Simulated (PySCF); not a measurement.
How long does CCSD(T) take for TiH2SI4?

TiH2SI4 has 8 atoms, and is taken here as neutral and with spin multiplicity 1. A run at the CCSD(T)/def2-SVP level (163 basis functions) needed 9.9 min in PySCF, on 8 threads of an Intel Xeon Platinum 8488C (Sapphire Rapids).

Neighbour distances: Ti–I 2.55 to 2.58 Å, Ti–S 2.82 Å, S–H 1.34 Å. Single points, computed with PySCF 2.14.0. Settings: density fitting; core potential. Each one ran with 8 threads of an Intel Xeon Platinum 8488C (Sapphire Rapids).

Method     Basis                       Energy (hartree)  Correlation energy (hartree)  HOMO–LUMO gap (eV)  Dipole (D)  Wall time  Notes
PBE-D4     def2-TZVPP (334 functions)  −2439.54902       –                             1.99                2.61        2.4 min
SVWN5      def2-TZVPP (334 functions)  −2434.96129       –                             1.94                2.62        35 s
r²SCAN-D4  def2-TZVPP (334 functions)  −2440.38462       –                             2.24                2.78        2.2 min
B3LYP-D4   def2-TZVPP (334 functions)  −2440.39240       –                             3.35                2.75        44 s
PBE0-D4    def2-TZVPP (334 functions)  −2439.67788       –                             3.75                2.83        45 s
ωB97M-V    def2-TZVPP (334 functions)  −2439.78201       –                             7.63                2.90        2.2 min
B2PLYP     def2-TZVPP (334 functions)  −2439.01286       –                             –                   –           46 s       26 frozen orbitals
MP2        def2-TZVPP (334 functions)  −2436.63495       −2.68103                      –                   –           20 s       26 frozen orbitals
CCSD(T)    def2-SVP (163 functions)    −2434.70779       −1.05314                      –                   –           9.9 min    26 frozen orbitals

On like hardware and at like settings, ωB97M-V/def2-TZVPP took about as long as PBE-D4/def2-TZVPP, B2PLYP/def2-TZVPP about 0.32 times as long and MP2/def2-TZVPP about 0.14 times as long. A ratio under one can come from fewer iterations or a quieter host. No ratio to PBE-D4/def2-TZVPP is drawn for CCSD(T)/def2-SVP, since the runs differ in settings.

The CCSD(T)/def2-SVP run was launched with:
    python input.py

Each time is the wall time of a single run on a shared host, where other jobs can slow it. The results hold for the settings shown, and need not be converged.
